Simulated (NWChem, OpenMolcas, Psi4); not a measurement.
# Timings for C2F4: PBE, CCSD and more

C2F4 (SMILES FC(F)=C(F)F) has 6 atoms, and is taken here as neutral and with spin multiplicity 3, which need not be its ground state. A run at the CCSD/6-31G* level (84 basis functions) finished in 1.9 min in Psi4, on 1 thread of an Intel Xeon Platinum 8259CL (Cascade Lake). Every run below took under five minutes.

Neighbour distances: C–F 1.31 Å, C–C 1.32 Å. Single points, run with Psi4 1.11. Settings: 6-31G* (84 functions); unrestricted.

| Method | Energy (hartree) | Correlation energy (hartree) | Wall time | Hardware | Notes |
| --- | --- | --- | --- | --- | --- |
| PBE | −474.86331 | – | 12 s | 1 thread, Intel Xeon 6975P-C (Granite Rapids) |  |
| r²SCAN | −475.12574 | – | 27 s | 1 thread, Intel Xeon 6975P-C (Granite Rapids) |  |
| HF | −473.14977 | – | 2.8 s | 1 thread, Intel Xeon Platinum 8488C (Sapphire Rapids) |  |
| B3LYP | −475.31813 | – | 12 s | 1 thread, Intel Xeon 6975P-C (Granite Rapids) |  |
| HSE06 | −474.91102 | – | 43 s | 1 thread, Intel Xeon Platinum 8375C (Ice Lake) | also forces |
| ωB97M-V | −475.20545 | – | 72 s | 1 thread, AMD EPYC 9R45 (Zen 5) |  |
| DSD-PBEP86 | −474.42608 | – | 17 s | 1 thread, Intel Xeon Platinum 8488C (Sapphire Rapids) | 6 frozen orbitals; density fitting for correlation |
| MP2 | −474.06580 | −0.91602 | 5.1 s | 1 thread, Intel Xeon Platinum 8488C (Sapphire Rapids) | 6 frozen orbitals |
| MP3 | −474.05645 | −0.90667 | 14 s | 1 thread, Intel Xeon Platinum 8488C (Sapphire Rapids) | 6 frozen orbitals |
| CCSD | −474.07432 | −0.92455 | 1.9 min | 1 thread, Intel Xeon Platinum 8259CL (Cascade Lake) | 6 frozen orbitals |

No ratio to PBE is drawn for the higher levels, since the runs differ in hardware or settings. MP2 gives 99 % of the correlation energy of CCSD.

The geometry is the same as above. Single points, computed with NWChem 7.3.0. Settings: 6-31G* (84 functions); unrestricted.

| Method | Energy (hartree) | Correlation energy (hartree) | Hardware | Notes |
| --- | --- | --- | --- | --- |
| PBE | −474.86331 | – | 1 thread, AMD EPYC 9R45 (Zen 5) |  |
| r²SCAN | −475.12574 | – | 1 thread, AMD EPYC 9R45 (Zen 5) |  |
| HF | −473.25836 | – | 1 thread, Intel Xeon Platinum 8488C (Sapphire Rapids) |  |
| PBE0 | −474.86819 | – | 1 thread, AMD EPYC 9R45 (Zen 5) |  |
| B2PLYP | −474.86989 | – | 1 thread, AMD EPYC 7R43 (Zen 3) | 6 frozen orbitals |
| MP2 | −474.13532 | −0.87695 | 1 thread, Intel Xeon Platinum 8488C (Sapphire Rapids) | 6 frozen orbitals |

The geometry is the same as above. Single points, run with OpenMolcas 26.06. Settings: 6-31G* (84 functions); unrestricted. Each run used 1 thread of an Arm Neoverse V2.

| Method | Energy (hartree) |
| --- | --- |
| PBE | −474.86331 |
| r²SCAN | −475.12574 |
| HF | −473.25836 |
| PBE0 | −474.86819 |

The CCSD run was launched with `psi4 -n 1 input.inp input.out`.

Times are wall-clock times, each measured once on a host shared with other jobs, which makes it rough. The results hold for the settings shown, and need not be converged.
